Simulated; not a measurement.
# What PBE and r²SCAN cost for CsH

The system is a crystal of composition CsH. A run at the r²SCAN level (4 atoms, 6×6×6 k mesh) needed 17 s, on 1 thread of an Intel Xeon Platinum 8259CL (Cascade Lake), building on an earlier run. Every run below took under five minutes.

Cell: 4 atoms, space group R3m, edges of 8.155 Å, angles of 31.6°, 32.97 Å³ per atom. Single points, run with an electronic-structure code. Settings: a 6×6×6 k mesh; no spin polarisation. Each run used 1 thread of an Intel Xeon Platinum 8259CL (Cascade Lake).

| Method | Basis | Gap (eV) | Pressure (GPa) | Wall time | Notes |
| --- | --- | --- | --- | --- | --- |
| PBE | PAW, 420 eV | 2.48 | 0.0 | 61 s | also forces, stress, bands on a path, DOS, Bader charges, populations and fields on a grid |
| r²SCAN | PAW, 500 eV | 2.91 | – | 17 s | started from an earlier run; also analysis of states |

No ratio is drawn from the two times, since the runs differ in settings.

The r²SCAN run was launched with `dft run input.yaml --threads 1 --pin off --max-ram 2560MiB --backend cpu --events-out ev --progress --plain --runs-dir out`.

Times are wall-clock times, each measured once on a shared host, where other jobs can slow it. The program was a development build of December 2026, and later builds may differ in speed. Gaps are read on the k mesh, which can miss the band edges. The results hold for the settings shown, and need not be converged.
